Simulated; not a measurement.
# C8H7O: results and run times by method

C8H7O (SMILES C#Cc1cccc(C)[o+]1) has 16 atoms, and is taken here with a charge of +1 and with spin multiplicity 1. A run at the r²SCAN-D4/def2-SVP level (161 basis functions) took 2.4 s, on 4 threads of an Arm Neoverse V1. Every run below took under ten seconds.

Neighbour distances: C–O 1.32 to 1.33 Å, C–C 1.20 to 1.48 Å, C–H 1.05 to 1.09 Å. Single points, computed with an electronic-structure code. Each run used 4 threads of an Arm Neoverse V1.
- r²SCAN-D4 (def2-SVP, 161 functions; no search from other starts): 2.4 s; energy −383.44561 hartree
- HF (STO-3G, 52 functions): 0.24 s; energy −376.88853 hartree

No cost ratio is given, since the runs differ in settings.

The r²SCAN-D4/def2-SVP run was launched with `dft run input.yaml --threads 4 --pin off --max-ram 7830MiB --events-out events.jsonl --progress --plain --runs-dir runs`.

Each time is the wall time of a single run on a shared host, where other jobs can slow it. The program was a development build of December 2026, and later builds may differ in speed. Unless noted, its times include a search for a lower state from other starts. The results hold for the settings shown, and need not be converged.
